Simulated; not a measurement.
# How long does HSE06 take for Ti2O3?

The system is a crystal of composition Ti2O3. A run at the HSE06 level (10 atoms, 4×6×2 k mesh) finished in 3.0 min, on 4 threads of an Arm Neoverse V1.

Cell: 10 atoms, space group P2_1/m, edges of 5.157, 3.008 and 7.226 Å, angles of 90°, 101.9° and 90°, 10.97 Å³ per atom. Single points with forces, stress and bands on a path, computed with an electronic-structure code. Settings: no spin polarisation. Each run used 4 threads of an Arm Neoverse V1.
- PBE (plane waves to 420 eV with PAW; 6×8×4 mesh): 14 s; gap 0.24 eV, pressure 4.2 GPa, largest force 0.265 eV/Å
- r²SCAN (plane waves to 500 eV with PAW; 6×8×4 mesh): 22 s; gap 0.37 eV, pressure 0.0 GPa, largest force 0.002 eV/Å
- HSE06 (plane waves to 420 eV with PAW; 4×6×2 mesh; also fields on a grid): 3.0 min; gap 1.14 eV, pressure −1.9 GPa, largest force 0.582 eV/Å
- PBE0 (plane waves to 420 eV with PAW; 4×6×2 mesh): 2.9 min; gap 1.86 eV, pressure −1.9 GPa, largest force 0.626 eV/Å

No ratio to PBE is drawn for r²SCAN, HSE06 or PBE0, since the runs differ in settings.

Starting cell: 10 atoms, space group P2_1/m, edges of 5.159, 3.001 and 7.399 Å, angles of 90°, 102.1° and 90°, 11.20 Å³ per atom. Relaxations of cell and atoms, run with an electronic-structure code. Settings: a 6×8×4 k mesh; no spin polarisation. Each run used 4 threads of an Arm Neoverse V1.
- PBEsol (plane waves to 420 eV with PAW; also fields on a grid): 1.7 min; relaxed volume 10.71 Å³/atom, gap 0.13 eV
- r²SCAN (plane waves to 500 eV with PAW): 2.3 min; relaxed volume 10.97 Å³/atom, gap 0.37 eV

No ratio is drawn from the two times, since the runs differ in settings.

The HSE06 run was launched with `dft run input.yaml --threads 4 --pin off --max-ram 6451MiB --backend cpu --events-out ev --progress --plain --runs-dir out`.

Each time is the wall time of a single run on a shared host, where other jobs can slow it. The program was a development build of December 2026, and later builds may differ in speed. Gaps are read on the k mesh, which can miss the band edges. The results hold for the settings shown, and need not be converged.
